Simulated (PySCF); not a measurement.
# Timings for LrH2O2: TPSS and CAM-B3LYP

LrH2O2 has 5 atoms, and is taken here with a charge of +1 and with spin multiplicity 1. A run at the CAM-B3LYP level (125 basis functions) took 14 s in PySCF, on 2 threads of an Arm Neoverse V1, building on an earlier run. Every run below took under a minute.

Neighbour distances: Lr–O 1.93 Å, O–H 0.96 Å. Single points with forces, computed with PySCF 2.14.0. Settings: Lr Stuttgart RSC 1997 with ECP60, O def2-SVP, H def2-SVP (125 functions); density fitting; started from an earlier run. Hardware for each run: 2 threads of an Arm Neoverse V1.

| Method | Energy (hartree) | HOMO–LUMO gap (eV) | Wall time |
| --- | --- | --- | --- |
| TPSS | −1160.21136 | 3.69 | 13 s |
| CAM-B3LYP | −1159.95774 | 8.02 | 14 s |

No cost ratio is given, because of a start from an earlier run.

The CAM-B3LYP run was launched with `OMP_NUM_THREADS=2 python run.py`.

Times are wall-clock times, each measured once on a host shared with other jobs, which makes it rough. The results hold for the settings shown, and need not be converged.
